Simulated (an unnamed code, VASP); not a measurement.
# The cost of calculations on Al3Sb2P

The system is a crystal of composition Al3Sb2P. A run at the HSE06 level (6 atoms, 6×6×2 k mesh) took 90 s in the unnamed code, on 4 threads of an Arm Neoverse V2.

Cell: 6 atoms, space group P3m1, edges of 4.203, 4.203 and 10.319 Å, angles of 90°, 90° and 120°, 26.31 Å³ per atom. Single points with forces and stress, computed with the unnamed code. Settings: no spin polarisation.

| Method | Basis | k mesh | Gap (eV) | Pressure (GPa) | Largest force (eV/Å) | Wall time | Hardware | Notes |
| --- | --- | --- | --- | --- | --- | --- | --- | --- |
| PBE | PAW, 420 eV | 12×12×4 | 0.36 | 1.2 | 0.070 | 12 s | 4 threads, Arm Neoverse V2 | also bands on a path |
| r²SCAN | PAW, 500 eV | 6×6×2 | 0.75 | 0.0 | 0.001 | 4.4 s | 4 threads, Arm Neoverse V1 |  |
| HSE06 | PAW, 420 eV | 6×6×2 | 0.99 | −0.2 | 0.007 | 90 s | 4 threads, Arm Neoverse V2 | also bands on a path and fields on a grid |
| PBE0 | PAW, 420 eV | 6×6×2 | 1.62 | −0.3 | 0.009 | 82 s | 4 threads, Arm Neoverse V2 | also bands on a path and fields on a grid |

No ratio to PBE is drawn for r²SCAN, HSE06 or PBE0, since the runs differ in hardware or settings.

The cell is the same as above. Single points with forces and stress, run with VASP 6.6.1. Settings: no spin polarisation.

| Method | Basis | k mesh | Gap (eV) | Pressure (GPa) | Largest force (eV/Å) | Notes |
| --- | --- | --- | --- | --- | --- | --- |
| PBE | PAW (Al, P, Sb), 500 eV | 12×12×4 | 0.35 | 1.4 | 0.096 | also fields on a grid |
| r²SCAN | PAW (Al, P, Sb), 550 eV | 6×6×2 | 0.74 | 0.1 | 0.050 |  |
| HSE06 | PAW (Al, P, Sb), 400 eV | 6×6×2 | 1.00 | −0.6 | 0.038 |  |

r²SCAN and HSE06 include a first step with PBE.

Starting cell: 6 atoms, space group P3m1, edges of 4.232, 4.232 and 10.387 Å, angles of 90°, 90° and 120°, 26.85 Å³ per atom. Relaxation of cell and atoms, run with VASP 6.6.1. Settings: plane waves to 550 eV with PAW (Al, P, Sb); a 6×6×2 k mesh; no spin polarisation. r²SCAN result: relaxed volume 26.34 Å³/atom, gap 0.71 eV.

r²SCAN includes a first relaxation with PBE.

The HSE06 (unnamed code) run was launched with `dft run input.yaml --threads 4 --pin off --max-ram 6451MiB --backend cpu --events-out ev --progress --plain --runs-dir out`.

Times are wall-clock times, each measured once on a shared host, where other jobs can slow it. The times of the unnamed code are those of a development build of December 2026. Gaps are read on the k mesh, which can miss the band edges. The results hold for the settings shown, and need not be converged.
